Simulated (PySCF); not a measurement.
# The cost of calculations on C10H12DyN

C10H12DyN has 24 atoms, and is taken here as neutral and with spin multiplicity 1. A run at the B3LYP level (247 basis functions) took 52 s in PySCF, on 4 threads of an Arm Neoverse N1, building on an earlier run.

Neighbour distances include: Dy–N 2.18 Å, Dy–C 2.67 to 2.69 Å, C–C 1.42 Å, N–H 1.02 Å. Single points with forces, run with PySCF 2.14.0. Settings: Dy lcecp-1-SVP with ECP55, C def2-SVP, H def2-SVP, N def2-SVP (247 functions); density fitting; 9 f electrons in the core, outside the multiplicity; started from an earlier run. Hardware for each run: 4 threads of an Arm Neoverse N1.

| Method | Energy (hartree) | HOMO–LUMO gap (eV) | Dipole (D) | Wall time |
| --- | --- | --- | --- | --- |
| PBE | −479.33046 | 3.14 | 0.33 | 45 s |
| B3LYP | −479.90501 | 4.68 | 0.18 | 52 s |
| PBE0 | −479.36962 | 5.17 | 0.18 | 52 s |
| ωB97X | −479.78292 | 9.34 | 0.15 | 66 s |

No ratio to PBE is drawn for B3LYP, PBE0 or ωB97X, because of a start from an earlier run.

The B3LYP run was launched with `OMP_NUM_THREADS=4 python run.py`.

Times are wall-clock times, each measured once on a host shared with other jobs, which makes it rough. Results belong to these settings; their convergence is not shown here.
